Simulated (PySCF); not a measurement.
# What WP04 and B3LYP cost for C8H6S2

C8H6S2 (SMILES Sc1cccc2ccsc12) has 16 atoms, and is taken here as neutral and with spin multiplicity 1. A run at the B3LYP/def2-SVP level (178 basis functions) needed 13 s in PySCF, on 1 thread of an Arm Neoverse V1.

Neighbour distances: C–S 1.73 to 1.77 Å, C–C 1.35 to 1.43 Å, S–H 1.33 Å, C–H 1.07 to 1.08 Å. NMR calculation, computed with PySCF 2.14.0 (with in-house routines). Settings: 6-31G* (160 functions); density fitting. WP04 took 24 s on 1 thread of an Arm Neoverse V1. Result: mean C shielding 64.9 ppm, mean H shielding 26.42 ppm, HOMO–LUMO gap 4.41 eV.

The geometry is the same as above. Single point, computed with PySCF 2.14.0 (with in-house routines). Settings: def2-SVP (178 functions); density fitting. B3LYP took 13 s on 1 thread of an Arm Neoverse V1. Result: energy −1104.40385 hartree, HOMO–LUMO gap 4.84 eV, dipole 1.41 D.

Times are wall-clock times, each measured once on a shared host, where other jobs can slow it. Results belong to these settings; their convergence is not shown here.
